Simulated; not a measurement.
# Timings for Li4Te3: PBE, RPA@PBE and more

Li4Te3 has 7 atoms, and is taken here with a charge of −1 and with spin multiplicity 2. A run at the RPA@PBE/def2-TZVPD level (245 basis functions) finished in 21 s, on 4 threads of an Intel Xeon Platinum 8259CL (Cascade Lake), building on an earlier run. Every run below took under a minute.

Neighbour distances: Li–Te 2.58 to 2.98 Å, Li–Li 2.69 to 2.93 Å. Single points, run with an electronic-structure code. Settings: unrestricted; no search from other starts. Each run used 4 threads of an Intel Xeon Platinum 8259CL (Cascade Lake).

| Method | Basis | Energy (hartree) | Correlation energy (hartree) | Wall time | Notes |
| --- | --- | --- | --- | --- | --- |
| LDA | def2-TZVPD (245 functions) | −832.84487 | – | 4.3 s | core potential; started from an earlier run |
| PBE-D4 | def2-TZVPD (245 functions) | −834.43174 | – | 9.0 s | core potential; started from an earlier run; also forces |
| r²SCAN-D4 | def2-TZVPD (245 functions) | −834.84041 | – | 14 s | core potential; started from an earlier run |
| HF | STO-3G (101 functions) | −19671.24875 | – | 3.6 s |  |
| PBE0-D4 | def2-TZVPD (245 functions) | −834.50324 | – | 24 s | core potential; started from an earlier run |
| B2PLYP | def2-TZVPD (245 functions) | −833.97772 | – | 22 s | 12 frozen orbitals; core potential; started from an earlier run |
| MP2 | def2-TZVPD (245 functions) | −832.72420 | −1.53952 | 16 s | 12 frozen orbitals; core potential; started from an earlier run |
| RPA@PBE | def2-TZVPD (245 functions) | −833.21928 | −2.09858 | 21 s | 12 frozen orbitals; core potential; started from an earlier run |

No ratio to PBE-D4/def2-TZVPD is drawn for the higher levels, since the runs differ in settings.

The RPA@PBE/def2-TZVPD run was launched with `dft run in.yaml --threads 4 --pin off --events-out ev --progress --plain --max-ram 4787MiB`.

Each time is the wall time of a single run on a shared host, where other jobs can slow it. The times of the program are those of a development build of December 2026. Results belong to these settings; their convergence is not shown here.
